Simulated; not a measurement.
# C5H6BNO: results and run times by method

C5H6BNO (SMILES Bc1cc(C=O)c[nH]1) has 14 atoms, and is taken here as neutral and with spin multiplicity 1. A run at the CCSD(T)/def2-SVP level (142 basis functions) finished in 23 s, on 2 threads of an Intel Xeon 6975P-C (Granite Rapids). Every run below took under a minute.

Neighbour distances include: C–O 1.22 Å, C–N 1.35 to 1.41 Å, C–C 1.41 to 1.47 Å, B–C 1.52 Å. Single points, computed with an electronic-structure code. Hardware for each run: 2 threads of an Intel Xeon 6975P-C (Granite Rapids).
- MP2 (def2-TZVPP, 332 functions; 8 frozen orbitals): 15 s; energy −348.25212 hartree, correlation energy −1.31576 hartree
- CCSD(T) (def2-SVP, 142 functions; 8 frozen orbitals): 23 s; energy −347.71217 hartree, correlation energy −1.16464 hartree

No cost ratio is given, since the runs differ in settings.

Another geometry was used too. Neighbour distances include: C–O 1.21 Å, C–N 1.34 to 1.38 Å, C–C 1.39 to 1.45 Å, B–C 1.52 Å. Single point, run with an electronic-structure code. Settings: def2-SVP (142 functions); no search from other starts. r²SCAN-D4 took 1.9 s on 2 threads of an Intel Xeon 6975P-C (Granite Rapids). Result: energy −348.49346 hartree, HOMO–LUMO gap 3.34 eV.

The CCSD(T)/def2-SVP run was launched with `dft run input.yaml --threads 2 --pin off --max-ram 5220MiB --events-out events.jsonl --progress --plain --runs-dir runs`.

Each time is the wall time of a single run on a shared host, where other jobs can slow it. The times of the program are those of a development build of December 2026. Unless noted, its times include a search for a lower state from other starts. The results hold for the settings shown, and need not be converged.
